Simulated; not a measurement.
How long does r²SCAN take for C2H4AlO?

C2H4AlO (SMILES [CH]=C=[O+][AlH3-]) has 8 atoms, and is taken here as neutral and with spin multiplicity 2. A run at the r²SCAN-D4/def2-SVP level (80 basis functions) finished in 4.5 s, on 2 threads of an Intel Xeon at 2.5 GHz (Skylake/Cascade Lake). Every run below took under ten seconds.

Neighbour distances include: Al–O 1.69 Å, C–O 1.25 Å, C–C 1.21 Å, Al–H 1.59 Å. Single points, run with an electronic-structure code. Settings: unrestricted. Each one ran with 2 threads of an Intel Xeon at 2.5 GHz (Skylake/Cascade Lake).

Method     Basis                    Energy (hartree)  Wall time  Notes
r²SCAN-D4  def2-SVP (80 functions)  −395.82375        4.5 s      no search from other starts
HF         STO-3G (28 functions)    −389.82285        2.3 s

No cost ratio is given, since the runs differ in settings. ⟨S²⟩ of the unrestricted determinant reaches 0.98, against 0.75 for a pure spin state.

The r²SCAN-D4/def2-SVP run was launched with:
    dft run input.yaml --threads 2 --pin off --max-ram 4350MiB --events-out events.jsonl --progress --plain --runs-dir runs

Times are wall-clock times, each measured once on a shared host, where other jobs can slow it. The program was a development build of December 2026, and later builds may differ in speed. Unless noted, its times include a search for a lower state from other starts. The results hold for the settings shown, and need not be converged.
